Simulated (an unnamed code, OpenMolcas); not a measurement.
# Timings for CSSe: PBE0 and CCSD(T)

CSSe has 3 atoms, and is taken here with a charge of −1 and with spin multiplicity 2. A run at the CCSD(T)/6-311G** level (88 basis functions) finished in 60 s in OpenMolcas, on 1 thread of an Arm Neoverse V1.

Neighbour distances: C–Se 1.69 Å, C–S 1.54 Å. Single point, computed with OpenMolcas 26.06. Settings: 6-311G** (88 functions); restricted open-shell. CCSD(T) (15 frozen orbitals) took 60 s on 1 thread of an Arm Neoverse V1. Result: energy −2835.72920 hartree.

Another geometry was used too. Neighbour distances: C–Se 1.70 Å, C–S 1.55 Å. Single point, run with the unnamed code. Settings: def2-TZVPD (140 functions); unrestricted; no search from other starts; PBE0. Result: energy −2837.41448 hartree.

The CCSD(T)/6-311G** run was launched with `pymolcas job.input > job.log`.

Each time is the wall time of a single run on a shared host, where other jobs can slow it. Results belong to these settings; their convergence is not shown here.
